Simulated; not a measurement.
# The cost of calculations on NaMgGaS3O12

The system is a periodic cell of composition NaMgGaS3O12. A run at the r²SCAN level (36 atoms, 3×3×3 k mesh) finished in 2.7 min, on 1 thread of an Arm Neoverse V2.

Cell: 36 atoms, space group R3c, edges of 8.920 Å, angles of 57.2°, 13.04 Å³ per atom. Single points with forces, stress, populations and field gradients, computed with an electronic-structure code. Settings: a 3×3×3 k mesh; no spin polarisation. Each run used 1 thread of an Arm Neoverse V2.
- PBE (plane waves to 420 eV with PAW; also fields on a grid): 88 s; gap 3.33 eV, pressure 1.3 GPa, largest force 0.346 eV/Å
- r²SCAN (plane waves to 500 eV with PAW): 2.7 min; gap 4.06 eV, pressure −4.1 GPa, largest force 0.421 eV/Å

No cost ratio is given, since the runs differ in settings.

The r²SCAN run was launched with `dft run input.yaml --threads 1 --pin off --max-ram 2560MiB --backend cpu --events-out ev --progress --plain --runs-dir out`.

Each time is the wall time of a single run on a host shared with other jobs, which makes it rough. The times of the program are those of a development build of December 2026. Gaps are read on the k mesh, which can miss the band edges. The results hold for the settings shown, and need not be converged.
